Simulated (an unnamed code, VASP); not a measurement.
# What PBE and HSE06 cost for W2Te4

The system is a slab of composition W2Te4. A run at the HSE06 level (6 atoms, 6×6×1 k mesh) needed 2.3 h in VASP, with 1 MPI rank on an AMD EPYC (Zen 5).

Cell: 6 atoms, edges of 3.536, 3.536 and 45.863 Å, angles of 90°, 90° and 120°. Single points with forces and stress, run with VASP 6.6.1. Settings: no spin polarisation.

| Method | Basis | k mesh | Gap (eV) | Largest force (eV/Å) | Wall time | Hardware | Notes |
| --- | --- | --- | --- | --- | --- | --- | --- |
| PBE | PAW (Te, W_sv), 400 eV | 6×6×1 | 1.08 | 0.372 | 2.4 min | 1 MPI rank, Intel Xeon | also fields on a grid |
| r²SCAN | PAW (Te, W_sv), 440 eV | 12×12×1 | 1.18 | 0.072 | 28 min | 1 MPI rank, Intel Xeon | also fields on a grid |
| HSE06 | PAW (Te, W_sv), 400 eV | 6×6×1 | 1.50 | 0.283 | 2.3 h | 1 MPI rank, AMD EPYC (Zen 5) |  |
| PBE0 | PAW (Te, W_sv), 400 eV | 6×6×1 | 2.16 | 0.281 | 2.1 h | 1 MPI rank, Intel Xeon | also fields on a grid |

No ratio to PBE is drawn for r²SCAN, HSE06 or PBE0, since the runs differ in hardware or settings. From PBE to HSE06 the gap goes from 1.08 to 1.50 eV. The times of r²SCAN, HSE06 and PBE0 include a first step with PBE, which took 4.9 min, 77 s and 80 s.

Another structure of this composition, at the start: 6 atoms, edges of 3.500, 6.319 and 28.379 Å, angles of 90°. Relaxations of the atoms and part of the cell, run with the unnamed code. Settings: a 10×6×1 k mesh; no spin polarisation. Hardware for each run: 8 threads of an Arm Neoverse V2.

| Method | Basis | Gap (eV) |
| --- | --- | --- |
| PBE-D3(BJ) | PAW, 420 eV | none |
| r²SCAN | PAW, 500 eV | 0.13 |

Each step of the HSE06 run was launched with `mpirun -np 1 vasp_std > vasp.out`.

Times are wall-clock times, each measured once on a host shared with other jobs, which makes it rough. Gaps lie between the cell's highest filled and lowest empty level on the k mesh. Results belong to these settings; their convergence is not shown here.
